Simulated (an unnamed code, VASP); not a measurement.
# What r²SCAN cost for LuCl3

The system is a crystal of composition LuCl3. A relaxation of cell and atoms at the r²SCAN+rVV10 level (4 atoms, 8×8×8 k mesh) took 60 s in the unnamed code, on 2 threads of an Arm Neoverse V1.

Starting cell: 4 atoms, space group I4/mmm, edges of 4.983 Å, angles of 127.1°, 127.1° and 78.1°, 19.05 Å³ per atom. Relaxation of cell and atoms, run with the unnamed code. Settings: plane waves to 500 eV with PAW; an 8×8×8 k mesh; no spin polarisation. r²SCAN+rVV10 took 60 s on 2 threads of an Arm Neoverse V1. Result: relaxed volume 19.54 Å³/atom, gap 2.47 eV.

Starting cell: 4 atoms, space group I4/mmm, edges of 5.074 Å, angles of 127°, 127° and 78.2°, 20.17 Å³ per atom. Relaxation of cell and atoms, run with VASP 6.6.1. Settings: plane waves to 600 eV with PAW (Cl, Lu); an 8×8×8 k mesh; no spin polarisation; PBE. Result: relaxed volume 20.19 Å³/atom, gap 2.06 eV.

A busy host probably lengthened the run of PBE.

The r²SCAN+rVV10 run was launched with `dft run input.yaml --threads 2 --pin off --max-ram 2211MiB --backend cpu --events-out ev --progress --plain --runs-dir out`.

Each time is the wall time of a single run on a host shared with other jobs, which makes it rough. The unnamed code was a development build of December 2026, and later builds may differ in speed. Gaps are read on the k mesh, which can miss the band edges. The results hold for the settings shown, and need not be converged.
